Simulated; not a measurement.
# CH6BrSi at 8 levels of theory: results, times and hardware

CH6BrSi (SMILES CBr.[SiH3+]) has 9 atoms, and is taken here with a charge of +1 and with spin multiplicity 1. A run at the RPA@PBE/aug-pcseg-1 level (140 basis functions) needed 20 s, on 1 thread of an Intel Xeon at 2.5 GHz (Skylake/Cascade Lake).

Neighbour distances: C–Br 1.92 Å, Si–H 1.45 to 1.47 Å, C–H 1.08 to 1.09 Å. No bond of normal length joins CH3Br and SiH3, which come within 3.01 Å. Single points, computed with an electronic-structure code. Settings: aug-pcseg-1 (140 functions). Hardware for each run: 1 thread of an Intel Xeon at 2.5 GHz (Skylake/Cascade Lake).

| Method | Energy (hartree) | Correlation energy (hartree) | Wall time | Notes |
| --- | --- | --- | --- | --- |
| BLYP-D3(BJ)-ATM | −2904.71426 | – | 11 s |  |
| PBE-D3(BJ) | −2904.10099 | – | 11 s |  |
| HF | −2902.02599 | – | 3.6 s |  |
| HSE06 | −2904.20434 | – | 11 s |  |
| r²SCANh-D4 | −2904.60227 | – | 14 s |  |
| ωB97X | −2904.70539 | – | 27 s |  |
| B2PLYP | −2904.06656 | – | 19 s | 15 frozen orbitals |
| RPA@PBE | −2902.65976 | −0.67979 | 20 s | 15 frozen orbitals |

With matching settings and hardware, B2PLYP took about 1.7 times as long as HSE06. No ratio to HSE06 is drawn for RPA@PBE, because of searches for a lower state.

The RPA@PBE run was launched with `dft run job.yaml --threads 1 --pin off --max-ram 2610MiB --events-out events.jsonl --progress --plain --runs-dir runs`.

Times are wall-clock times, each measured once on a host shared with other jobs, which makes it rough. The times of the program are those of a development build of December 2026. Unless noted, its times include a search for a lower state from other starts. The results hold for the settings shown, and need not be converged.
